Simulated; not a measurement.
How long does r²SCAN take for BPNH2F?

BPNH2F (SMILES FB[NH+]=[P-]) has 6 atoms, and is taken here as neutral and with spin multiplicity 1. A run at the r²SCAN-D4/def2-SVP level (70 basis functions) took 3.6 s, on 1 thread of an AMD EPYC (Zen 3). Every run below took under ten seconds.

Neighbour distances include: P–N 1.67 Å, B–F 1.32 Å, B–N 1.42 Å, N–H 1.02 Å. Single points, computed with an electronic-structure code. Each one ran with 1 thread of an AMD EPYC (Zen 3).

Method     Basis                    Energy (hartree)  HOMO–LUMO gap (eV)  Wall time  Notes
r²SCAN-D4  def2-SVP (70 functions)  −521.65135        0.13                3.6 s      no search from other starts
HF         STO-3G (26 functions)    −514.24707        –                   0.73 s

No ratio is drawn from the two times, since the runs differ in settings.

The r²SCAN-D4/def2-SVP run was launched with:
    dft run input.yaml --threads 1 --pin off --max-ram 2610MiB --events-out events.jsonl --progress --plain --runs-dir runs

Times are wall-clock times, each measured once on a host shared with other jobs, which makes it rough. The program was a development build of December 2026, and later builds may differ in speed. Unless noted, its times include a search for a lower state from other starts. The results hold for the settings shown, and need not be converged.
